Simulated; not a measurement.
# C5H8BN: results and run times by method

C5H8BN (SMILES Bc1ccc(C)[nH]1) has 15 atoms, and is taken here as neutral and with spin multiplicity 1. A run at the CCSD(T)/def2-SVP level (138 basis functions) took 27 s, on 2 threads of an Intel Xeon Platinum 8488C (Sapphire Rapids). Every run below took under a minute.

Neighbour distances include: C–N 1.35 to 1.40 Å, C–C 1.40 to 1.49 Å, B–C 1.51 Å, N–H 1.01 Å. Single points, computed with an electronic-structure code. Each run used 2 threads of an Intel Xeon Platinum 8488C (Sapphire Rapids).

| Method | Basis | Energy (hartree) | Correlation energy (hartree) | Wall time | Notes |
| --- | --- | --- | --- | --- | --- |
| MP2 | def2-TZVPP (329 functions) | −274.33693 | −1.11730 | 18 s | 7 frozen orbitals |
| CCSD(T) | def2-SVP (138 functions) | −273.93190 | −1.00954 | 27 s | 7 frozen orbitals |

No ratio is drawn from the two times, since the runs differ in settings.

Another geometry was used too. Neighbour distances include: C–N 1.35 to 1.38 Å, C–C 1.38 to 1.49 Å, B–C 1.51 Å, N–H 1.01 Å. Single point, computed with an electronic-structure code. Settings: def2-SVP (138 functions); no search from other starts. r²SCAN-D4 took 2.0 s on 2 threads of an Intel Xeon Platinum 8488C (Sapphire Rapids). Result: energy −274.57530 hartree, HOMO–LUMO gap 3.77 eV.

The CCSD(T)/def2-SVP run was launched with `dft run input.yaml --threads 2 --pin off --max-ram 5220MiB --events-out events.jsonl --progress --plain --runs-dir runs`.

Each time is the wall time of a single run on a shared host, where other jobs can slow it. The times of the program are those of a development build of December 2026. Unless noted, its times include a search for a lower state from other starts. Results belong to these settings; their convergence is not shown here.
